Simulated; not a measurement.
# The cost of calculations on B3Bi2

B3Bi2 has 5 atoms, and is taken here as neutral and with spin multiplicity 2. A geometry optimisation at the B3LYP-D4/def2-TZVPP level (193 basis functions) finished in 1.8 min, on 4 threads of an Intel Xeon at 2.5 GHz (Skylake/Cascade Lake).

Neighbour distances at the start: Bi–Bi 3.04 Å, B–Bi 2.36 to 2.63 Å, B–B 1.57 to 1.76 Å. Geometry optimisations, run with an electronic-structure code. Settings: unrestricted; core potential.
- PBE-D4 (def2-SVP, 94 functions): 66 s on 2 threads of an Intel Xeon at 2.5 GHz (Skylake/Cascade Lake); energy −503.59318 hartree, dipole 3.39 D
- r²SCAN-D4 (def2-TZVPP, 193 functions): 6.6 min on 4 threads of an Intel Xeon at 2.5 GHz (Skylake/Cascade Lake); energy −503.89251 hartree, dipole 3.05 D
- HF (def2-SVP, 94 functions): 2.5 min on 2 threads of an Intel Xeon at 2.5 GHz (Skylake/Cascade Lake); energy −500.96921 hartree, dipole 2.89 D
- B3LYP-D4 (def2-TZVPP, 193 functions): 1.8 min on 4 threads of an Intel Xeon at 2.5 GHz (Skylake/Cascade Lake); energy −503.88353 hartree, dipole 3.26 D
- PBE0-D4 (def2-TZVPP, 193 functions): 5.4 min on 4 threads of an Arm Neoverse N1; energy −503.63999 hartree, dipole 3.18 D

No ratio to PBE-D4/def2-SVP is drawn for r²SCAN-D4/def2-TZVPP, B3LYP-D4/def2-TZVPP or PBE0-D4/def2-TZVPP, since the runs differ in hardware and settings. ⟨S²⟩ of the unrestricted determinant reaches 2.18, against 0.75 for a pure spin state.

The B3LYP-D4/def2-TZVPP run was launched with `dft run input.yaml --threads 4 --pin off --max-ram 10240MiB --backend cpu --events-out ev --progress --plain --runs-dir out`.

Each time is the wall time of a single run on a shared host, where other jobs can slow it. The program was a development build of December 2026, and later builds may differ in speed. Unless noted, its times include a search for a lower state from other starts. Results belong to these settings; their convergence is not shown here.
